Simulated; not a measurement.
# The cost of calculations on BeAl15N16H

The system is a supercell of composition BeAl15N16H with a charge of +1 per cell. A run at the HSE06 level (33 atoms, 1×1×1 shifted k mesh) took 33 s, on 8 threads of an Intel Xeon Platinum 8375C (Ice Lake), building on an earlier run. Every run below took under a minute.

Cell: 33 atoms, edges of 6.260, 6.260 and 10.035 Å, angles of 90°, 90° and 120°, 10.32 Å³ per atom. Single points with forces, computed with an electronic-structure code. Settings: a 1×1×1 shifted k mesh; spin-polarised; total moment held. Each one ran with 8 threads of an Intel Xeon Platinum 8375C (Ice Lake).
- PBE (plane waves to 550 eV with PAW (an earlier set)): 5.8 s; gap 0.17 eV, largest force 0.017 eV/Å, net moment 1.00 μB
- r²SCAN (plane waves to 500 eV with PAW (an earlier set)): 9.6 s; gap 0.25 eV, largest force 0.455 eV/Å, net moment 1.00 μB
- HSE06 (plane waves to 420 eV with PAW (an earlier set); started from an earlier run; also populations, field gradients and analysis of states): 33 s; gap 0.69 eV, largest force 0.487 eV/Å, net moment 1.00 μB

No ratio to PBE is drawn for r²SCAN or HSE06, since the runs differ in settings. At one k point in this cell, the results of HSE06 may be off.

The HSE06 run was launched with `dft run input.yaml --threads 8 --pin off --max-ram 19783MiB --backend cpu --events-out ev --progress --plain --runs-dir out`.

Each time is the wall time of a single run on a shared host, where other jobs can slow it. The program was a development build of December 2026, and later builds may differ in speed. With spin, its times can include a search for a lower state. Gaps lie between the cell's highest filled and lowest empty level on the k mesh. The 1×1×1 mesh is coarse, and a denser one would cost more. Results belong to these settings; their convergence is not shown here.
